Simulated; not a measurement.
# Timings for C3H10BFO: r²SCAN, CCSD(T) and more

C3H10BFO (SMILES [BH3-][O+](CC)CF) has 16 atoms, and is taken here as neutral and with spin multiplicity 1. A run at the CCSD(T)/def2-SVP level (134 basis functions) needed 21 s, on 4 threads of an Arm Neoverse V2. Every run below took under a minute.

Neighbour distances include: C–F 1.36 Å, C–O 1.41 to 1.46 Å, B–O 1.66 Å, C–C 1.51 Å. Single points, computed with an electronic-structure code. Hardware for each run: 4 threads of an Arm Neoverse V2.

| Method | Basis | Energy (hartree) | Correlation energy (hartree) | Wall time | Notes |
| --- | --- | --- | --- | --- | --- |
| MP2 | def2-TZVPP (326 functions) | −319.64257 | −1.14349 | 6.9 s | 6 frozen orbitals |
| CCSD(T) | def2-SVP (134 functions) | −319.12541 | −0.99977 | 21 s | 6 frozen orbitals |

No cost ratio is given, since the runs differ in settings.

Another geometry was used too. Neighbour distances include: C–F 1.37 Å, C–O 1.38 to 1.44 Å, B–O 1.68 Å, C–C 1.52 Å. Single point, computed with an electronic-structure code. Settings: def2-SVP (134 functions); no search from other starts. r²SCAN-D4 took 1.6 s on 4 threads of an Arm Neoverse V2. Result: energy −319.79216 hartree.

The CCSD(T)/def2-SVP run was launched with `dft run input.yaml --threads 4 --pin off --max-ram 7830MiB --events-out events.jsonl --progress --plain --runs-dir runs`.

Each time is the wall time of a single run on a shared host, where other jobs can slow it. The times of the program are those of a development build of December 2026. Unless noted, its times include a search for a lower state from other starts. The results hold for the settings shown, and need not be converged.
